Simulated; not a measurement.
# How long does CCSD(T) take for C3H5FGe?

C3H5FGe (SMILES FC#C[CH2][GeH3]) has 10 atoms, and is taken here as neutral and with spin multiplicity 1. A run at the CCSD(T)/def2-TZVPP level (242 basis functions) took 3.7 min, on 4 threads of an Arm Neoverse V1.

Neighbour distances include: Ge–C 1.98 Å, C–F 1.28 Å, C–C 1.20 to 1.45 Å, Ge–H 1.54 Å. Single points, run with an electronic-structure code. Hardware for each run: 4 threads of an Arm Neoverse V1.

| Method | Basis | Energy (hartree) | Correlation energy (hartree) | HOMO–LUMO gap (eV) | Dipole (D) | Wall time | Notes |
| --- | --- | --- | --- | --- | --- | --- | --- |
| PBE-D4 | def2-TZVPP (242 functions) | −2293.59182 | – | 5.93 | 1.00 | 2.6 s | also forces |
| r²SCAN-D4 | def2-TZVPP (242 functions) | −2294.02984 | – | 6.57 | 1.07 | 5.5 s | also forces |
| B3LYP-D4 | def2-TZVPP (242 functions) | −2294.21636 | – | 7.43 | 1.18 | 4.8 s | also forces |
| PBE0-D4 | def2-TZVPP (242 functions) | −2293.65547 | – | 7.93 | – | 3.3 s |  |
| ωB97X-V | def2-TZVPP (242 functions) | −2293.89302 | – | 12.11 | – | 8.0 s |  |
| B2PLYP | def2-TZVPP (242 functions) | −2293.62503 | – | – | – | 6.5 s | 13 frozen orbitals |
| MP2 | def2-QZVPP (467 functions) | −2292.64938 | −1.29607 | – | – | 26 s | 13 frozen orbitals |
| CCSD(T) | def2-TZVPP (242 functions) | −2292.34666 | −1.04460 | – | – | 3.7 min | 13 frozen orbitals |

With matching settings and hardware, r²SCAN-D4/def2-TZVPP took about 2.2 times as long as PBE-D4/def2-TZVPP, and B3LYP-D4/def2-TZVPP about 1.9 times. No ratio to PBE-D4/def2-TZVPP is drawn for the other higher levels, since the runs differ in settings.

The CCSD(T)/def2-TZVPP run was launched with `dft run in.yaml --threads 4 --pin off --events-out ev --progress --plain --max-ram 10444MiB`.

Each time is the wall time of a single run on a shared host, where other jobs can slow it. The program was a development build of December 2026, and later builds may differ in speed. Unless noted, its times include a search for a lower state from other starts. Results belong to these settings; their convergence is not shown here.
